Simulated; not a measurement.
# W16O2: results and run times by method

The system is a slab of composition W16O2. A run at the r²SCAN level (18 atoms, 5×6×1 k mesh) finished in 24 s, on 4 threads of an AMD EPYC 9R45 (Zen 5).

Cell: 18 atoms, edges of 6.320, 5.473 and 23.203 Å, angles of 90°, 90° and 54.7°. Single points with forces, run with an electronic-structure code. Settings: a 5×6×1 k mesh; no spin polarisation.

| Method | Basis | Gap (eV) | Largest force (eV/Å) | Wall time | Hardware |
| --- | --- | --- | --- | --- | --- |
| PBE | PAW, 420 eV | none | 0.649 | 2.9 s | 1 × NVIDIA H100 + 2 threads, AMD EPYC 7R13 (Zen 3) |
| RPBE | PAW, 420 eV | none | 0.660 | 3.0 s | 1 × NVIDIA H100 + 2 threads, AMD EPYC 7R13 (Zen 3) |
| r²SCAN | PAW, 500 eV | none | 0.711 | 24 s | 4 threads, AMD EPYC 9R45 (Zen 5) |
| r²SCAN | PAW, 500 eV | none | 0.711 | 4.1 s | 1 × NVIDIA H100 + 2 threads, AMD EPYC 7R13 (Zen 3) |

No ratio to PBE is drawn for r²SCAN (CPU) or r²SCAN (GPU), since the runs differ in hardware or settings. The forces show that the atoms are well away from equilibrium.

The r²SCAN (CPU) run was launched with `dft run input.yaml --threads 4 --pin off --max-ram 8192MiB --backend cpu --events-out ev --progress --plain --runs-dir out`.

Each time is the wall time of a single run on a host shared with other jobs, which makes it rough. Other jobs may have used the GPU too. The times of the program are those of a development build of December 2026. The results hold for the settings shown, and need not be converged.
